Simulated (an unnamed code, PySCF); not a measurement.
[The picture that belongs here is missing.]

The electron localisation function on a plane through atoms (crosses mark nuclei in the plane; grey discs cover the cores).

Computed with PySCF, PBE0/def2-SVP.

Candidates:
A. FH3OSi
B. C4H6
C. ClFHInS

Q: Which system is this?

A: Candidate B: C4H6 on the plane of atoms C3, C4 and H8, which holds C and H. C–C (1.20 Å): the ELF peaks at about 0.80 between the atoms; a short, multiple covalent bond. C–H (1.07 Å): the ELF climbs to about 1 towards the hydrogen, as it does in any bond to H: an ordinary covalent bond to hydrogen.

Time and hardware: 3 timed runs behind this (inputs of 5 to 10 atoms), on 1 to 8 threads (processor not recorded). Among them: PySCF, 22 s on one thread. One program was a development build of the unnamed code.
